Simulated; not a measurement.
C2H4N2O2 at 4 levels of theory: results, times and hardware

C2H4N2O2 has 10 atoms, and is taken here with a charge of −1 and with spin multiplicity 2. A run at the CCSD(T)/6-31G* level (98 basis functions) took 26 s, on 1 thread of an AMD EPYC 9R45 (Zen 5). Every run below took under a minute.

Neighbour distances: C–O 1.21 Å, C–N 1.34 Å, C–C 1.54 Å, N–H 1.00 to 1.01 Å. Single points, computed with an electronic-structure code. Settings: unrestricted. Each run used 1 thread of an AMD EPYC 9R45 (Zen 5).

Method   Basis                     Energy (hartree)  Correlation energy (hartree)  Wall time  Notes
PBE0     def2-SVP (104 functions)  −337.93949        –                             2.0 s      density fitting
MP2      6-31G* (98 functions)     −337.56146        −0.92240                      1.0 s      6 frozen orbitals
CCSD     6-31G* (98 functions)     −337.58718        −0.94812                      13 s       6 frozen orbitals
CCSD(T)  6-31G* (98 functions)     −337.61529        −0.97623                      26 s       6 frozen orbitals

No ratio to PBE0/def2-SVP is drawn for MP2/6-31G*, CCSD/6-31G* or CCSD(T)/6-31G*, since the runs differ in settings. MP2/6-31G* gives 94 % of the correlation energy of CCSD(T)/6-31G*.

The CCSD(T)/6-31G* run was launched with:
    dft run run.yaml --threads 1 --pin off --max-ram 3480MiB --events-out events.jsonl --progress --plain --runs-dir runs

Times are wall-clock times, each measured once on a shared host, where other jobs can slow it. The program was a development build of December 2026, and later builds may differ in speed. Unless noted, its times include a search for a lower state from other starts. The results hold for the settings shown, and need not be converged.
